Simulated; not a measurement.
# Timings for IrAl6: PBE and r²SCAN

The system is a crystal of composition IrAl6. A run at the r²SCAN level (14 atoms, 10×10×2 k mesh) took 2.0 min, on 1 thread of an Intel Xeon at 2.5 GHz (Skylake/Cascade Lake). Every run below took under five minutes.

Cell: 14 atoms, space group P4/mmm, edges of 2.881, 2.881 and 26.896 Å, angles of 90°, 15.95 Å³ per atom. Single points with forces and stress, computed with an electronic-structure code. Settings: no spin polarisation. Hardware for each run: 1 thread of an Intel Xeon at 2.5 GHz (Skylake/Cascade Lake).
- PBE (plane waves to 420 eV with PAW; 8×8×1 mesh): 22 s; no gap, pressure 0.0 GPa, largest force 0.199 eV/Å
- r²SCAN (plane waves to 500 eV with PAW; 10×10×2 mesh): 2.0 min; no gap, pressure −3.5 GPa, largest force 0.189 eV/Å

No cost ratio is given, since the runs differ in settings.

The r²SCAN run was launched with `dft run input.yaml --threads 1 --pin off --max-ram 2560MiB --backend cpu --events-out ev --progress --plain --runs-dir out`.

Each time is the wall time of a single run on a shared host, where other jobs can slow it. The times of the program are those of a development build of December 2026. The results hold for the settings shown, and need not be converged.
